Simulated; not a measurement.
# Timings for CH7N4: HF and r²SCAN

CH7N4 (SMILES [NH]C(N)NN) has 12 atoms, and is taken here as neutral and with spin multiplicity 2. A run at the r²SCAN-D4/def2-SVP level (105 basis functions) needed 2.0 s, on 2 threads of an Intel Xeon Platinum 8488C (Sapphire Rapids). Every run below took under ten seconds.

Neighbour distances: N–N 1.37 Å, C–N 1.38 to 1.52 Å, N–H 1.01 to 1.02 Å, C–H 1.10 Å. Single points, run with an electronic-structure code. Settings: unrestricted. Each one ran with 2 threads of an Intel Xeon Platinum 8488C (Sapphire Rapids).
- r²SCAN-D4 (def2-SVP, 105 functions; no search from other starts): 2.0 s; energy −260.86466 hartree
- HF (STO-3G, 32 functions): 0.20 s; energy −256.31129 hartree

No ratio is drawn from the two times, since the runs differ in settings.

The r²SCAN-D4/def2-SVP run was launched with `dft run input.yaml --threads 2 --pin off --max-ram 4350MiB --events-out events.jsonl --progress --plain --runs-dir runs`.

Each time is the wall time of a single run on a shared host, where other jobs can slow it. The times of the program are those of a development build of December 2026. Unless noted, its times include a search for a lower state from other starts. Results belong to these settings; their convergence is not shown here.
